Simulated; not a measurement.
What PBE and CCSD(T) cost for CHBrF

CHBrF has 4 atoms, and is taken here with a charge of −1 and with spin multiplicity 1. A run at the CCSD(T)/def2-TZVPPD level (151 basis functions) needed 2.2 min, on 2 threads of an Arm Neoverse V2.

Neighbour distances: C–Br 1.95 Å, F–H 0.96 Å. No bond of normal length joins HF and CBr, which come within 2.15 Å. Single points, computed with an electronic-structure code. Settings: def2-TZVPPD (151 functions). Each one ran with 2 threads of an Arm Neoverse V2.

Method     Energy (hartree)  Correlation energy (hartree)  HOMO–LUMO gap (eV)  Wall time  Notes
PBE-D4     −2712.09603       –                             –                   4.2 s
r²SCAN-D4  −2712.53653       –                             –                   9.0 s
B3LYP-D4   −2712.66191       –                             –                   7.0 s
PBE0-D4    −2712.17871       –                             1.89                6.5 s
ωB97M-V    −2712.43927       –                             –                   20 s
CCSD(T)    −2710.94622       −0.74255                      –                   2.2 min    11 frozen orbitals

At the same numerical settings on the same kind of machine, r²SCAN-D4 took about 2.2 times as long as PBE-D4, ωB97M-V about 4.8 times and CCSD(T) about 32 times. The highest filled level lies above zero in at least one run, where the extra charge is then held only by the finite basis.

The CCSD(T) run was launched with:
    dft run in.yaml --threads 2 --pin off --events-out ev --progress --plain --max-ram 4352MiB

Times are wall-clock times, each measured once on a shared host, where other jobs can slow it. The program was a development build of December 2026, and later builds may differ in speed. Unless noted, its times include a search for a lower state from other starts. Results belong to these settings; their convergence is not shown here.
